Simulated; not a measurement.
# Timings for C3H10NPSi: HF and r²SCAN

C3H10NPSi (SMILES C=CCN[SiH2]P) has 16 atoms, and is taken here as neutral and with spin multiplicity 1. A run at the r²SCAN-D4/def2-SVP level (142 basis functions) finished in 1.7 s, on 4 threads of an Arm Neoverse V2. Every run below took under ten seconds.

Neighbour distances include: Si–P 2.24 Å, Si–N 1.71 Å, C–N 1.44 Å, C–C 1.32 to 1.50 Å. Single points, run with an electronic-structure code. Each one ran with 4 threads of an Arm Neoverse V2.
- r²SCAN-D4 (def2-SVP, 142 functions; no search from other starts): 1.7 s; energy −805.43272 hartree
- HF (STO-3G, 48 functions): 0.14 s; energy −794.26695 hartree

No cost ratio is given, since the runs differ in settings.

The r²SCAN-D4/def2-SVP run was launched with `dft run input.yaml --threads 4 --pin off --max-ram 7830MiB --events-out events.jsonl --progress --plain --runs-dir runs`.

Each time is the wall time of a single run on a shared host, where other jobs can slow it. The program was a development build of December 2026, and later builds may differ in speed. Unless noted, its times include a search for a lower state from other starts. Results belong to these settings; their convergence is not shown here.
